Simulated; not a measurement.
# TaFe2P3: results and run times by method

The system is a crystal of composition TaFe2P3. A run at the r²SCAN level (6 atoms, 12×12×4 k mesh) took 29 s, on 1 thread of an Intel Xeon Platinum 8488C (Sapphire Rapids). Every run below took under five minutes.

Cell: 6 atoms, space group P-3m1, edges of 3.481, 3.481 and 7.788 Å, angles of 90°, 90° and 120°, 13.62 Å³ per atom. Single points with forces and stress, computed with an electronic-structure code. Settings: a 12×12×4 k mesh; no spin polarisation. Hardware for each run: 1 thread of an Intel Xeon Platinum 8488C (Sapphire Rapids).
- PBE (plane waves to 420 eV with PAW; also bands on a path, DOS, Bader charges, populations and fields on a grid): 96 s; no gap, pressure 0.0 GPa, largest force 0.002 eV/Å
- r²SCAN (plane waves to 500 eV with PAW): 29 s; no gap, pressure −2.7 GPa, largest force 0.331 eV/Å

No ratio is drawn from the two times, since the runs differ in settings.

The r²SCAN run was launched with `dft run input.yaml --threads 1 --pin off --max-ram 2560MiB --backend cpu --events-out ev --progress --plain --runs-dir out`.

Each time is the wall time of a single run on a host shared with other jobs, which makes it rough. The times of the program are those of a development build of December 2026. The results hold for the settings shown, and need not be converged.
